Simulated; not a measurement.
# The cost of calculations on NaLi3S2

The system is a periodic cell of composition NaLi3S2. A run at the r²SCAN level (96 atoms, 1×1×1 shifted k mesh) needed 12 s, on one NVIDIA H100 GPU and 4 threads of an AMD EPYC 7R13 (Zen 3). Every run below took under a minute.

Cell: 96 atoms, space group P1, edges of 11.836 Å, angles of 90°, 17.27 Å³ per atom. Single point with forces, populations and analysis of states, computed with an electronic-structure code. Settings: plane waves to 500 eV with PAW; a 1×1×1 shifted k mesh; no spin polarisation; symmetry off. r²SCAN took 12 s on one NVIDIA H100 GPU and 4 threads of an AMD EPYC 7R13 (Zen 3). Result: gap 4.41 eV, largest force 0.074 eV/Å.

Starting cell: 96 atoms, space group P1, edges of 11.735 Å, angles of 90°, 16.84 Å³ per atom. Relaxation of the atoms and part of the cell, computed with an electronic-structure code. Further output: populations and fields on a grid. Settings: plane waves to 420 eV with PAW; a 1×1×1 shifted k mesh; no spin polarisation; symmetry off. PBEsol took 20 s on one NVIDIA H100 GPU and 4 threads of an AMD EPYC 7R13 (Zen 3). Result: relaxed volume 17.27 Å³/atom, gap 3.79 eV.

The r²SCAN run was launched with `dft run in.yaml --threads 4 --pin off --max-ram 61750MiB --runs-dir r --events-out ev --progress --plain --backend cuda --devices 0, --max-vram 37GiB`.

Times are wall-clock times, each measured once on a shared host, where other jobs can slow it. Other jobs may have used the GPU too. The program was a development build of December 2026, and later builds may differ in speed. Gaps are read on the k mesh, which can miss the band edges. The results hold for the settings shown, and need not be converged.
